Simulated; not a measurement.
# How long does BHLYP take for C2H3FOSi?

C2H3FOSi has 8 atoms, and is taken here with a charge of −1 and with spin multiplicity 2. A run at the BHLYP/pcseg-2 level (196 basis functions) finished in 1.7 min, on 2 threads of an Intel Xeon at 2.5 GHz.

Neighbour distances include: Si–F 1.58 Å, Si–O 1.67 Å, C–O 1.29 Å, C–C 1.20 Å. Single points, run with an electronic-structure code. Settings: unrestricted. Hardware for each run: 2 threads of an Intel Xeon at 2.5 GHz.
- revPBE (cc-pVDZ, 89 functions; also forces): 11 s; energy −542.34429 hartree
- BHLYP (pcseg-2, 196 functions): 1.7 min; energy −542.53029 hartree

No ratio is drawn from the two times, since the runs differ in settings.

The BHLYP/pcseg-2 run was launched with `dft run in.yaml --threads 2 --pin off --events-out ev --progress --plain --max-ram 4352MiB`.

Each time is the wall time of a single run on a shared host, where other jobs can slow it. The program was a development build of December 2026, and later builds may differ in speed. Unless noted, its times include a search for a lower state from other starts. The results hold for the settings shown, and need not be converged.
